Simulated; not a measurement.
# The cost of calculations on C2H6BO

C2H6BO has 10 atoms, and is taken here with a charge of +1 and with spin multiplicity 1. A run at the CCSD(T)/def2-TZVPP level (208 basis functions) took 73 s, on 2 threads of an Arm Neoverse V2.

Neighbour distances include: C–C 1.34 Å, B–C 1.43 to 1.67 Å, O–H 0.96 Å, C–H 1.08 to 1.16 Å. No bond of normal length joins C2H4B and H2O, which come within 1.75 Å. Single points, computed with an electronic-structure code. Settings: def2-TZVPP (208 functions). Hardware for each run: 2 threads of an Arm Neoverse V2.

| Method | Energy (hartree) | Correlation energy (hartree) | HOMO–LUMO gap (eV) | Wall time | Notes |
| --- | --- | --- | --- | --- | --- |
| PBE-D4 | −179.38469 | – | – | 1.9 s |  |
| r²SCAN-D4 | −179.50849 | – | – | 3.5 s |  |
| B3LYP-D4 | −179.63170 | – | – | 2.4 s |  |
| PBE0-D4 | −179.40136 | – | 6.48 | 2.5 s |  |
| ωB97M-V | −179.53359 | – | – | 8.0 s |  |
| CCSD(T) | −179.23970 | −0.71880 | – | 73 s | 4 frozen orbitals |

With matching settings and hardware, r²SCAN-D4 took about 1.8 times as long as PBE-D4, ωB97M-V about 4.1 times and CCSD(T) about 37 times.

The CCSD(T) run was launched with `dft run in.yaml --threads 2 --pin off --events-out ev --progress --plain --max-ram 4352MiB`.

Times are wall-clock times, each measured once on a shared host, where other jobs can slow it. The times of the program are those of a development build of December 2026. Unless noted, its times include a search for a lower state from other starts. Results belong to these settings; their convergence is not shown here.
